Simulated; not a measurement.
# TaSiH3: results and run times by method

TaSiH3 has 5 atoms, and is taken here as neutral and with spin multiplicity 9, which need not be its ground state. A run at the B2PLYP/def2-SVP level (65 basis functions) took 14 s, on 1 thread of an AMD EPYC 7R13 (Zen 3).

Neighbour distances: Ta–Si 2.69 Å, Si–H 1.49 Å. Single points, computed with an electronic-structure code. Settings: def2-SVP (65 functions); unrestricted; core potential. Each one ran with 1 thread of an AMD EPYC 7R13 (Zen 3).

| Method | Energy (hartree) | Dipole (D) | Wall time | Notes |
| --- | --- | --- | --- | --- |
| PBE | −347.55721 | – | 20 s |  |
| r²SCAN | −347.69221 | 5.84 | 41 s | also forces |
| HF | −346.50679 | – | 11 s |  |
| B3LYP | −347.69654 | – | 18 s |  |
| BHLYP | −347.51839 | – | 8.5 s |  |
| ωB97M-V | −347.51644 | 7.47 | 1.7 min | also forces |
| B2PLYP | −347.31507 | – | 14 s | 9 frozen orbitals |

No ratio to PBE is drawn for the higher levels, because of different settings or searches for a lower state.

The B2PLYP run was launched with `dft run in.yaml --threads 1 --pin off --events-out ev --progress --plain --max-ram 4096MiB --backend cpu`.

Each time is the wall time of a single run on a host shared with other jobs, which makes it rough. The program was a development build of December 2026, and later builds may differ in speed. Unless noted, its times include a search for a lower state from other starts. Results belong to these settings; their convergence is not shown here.
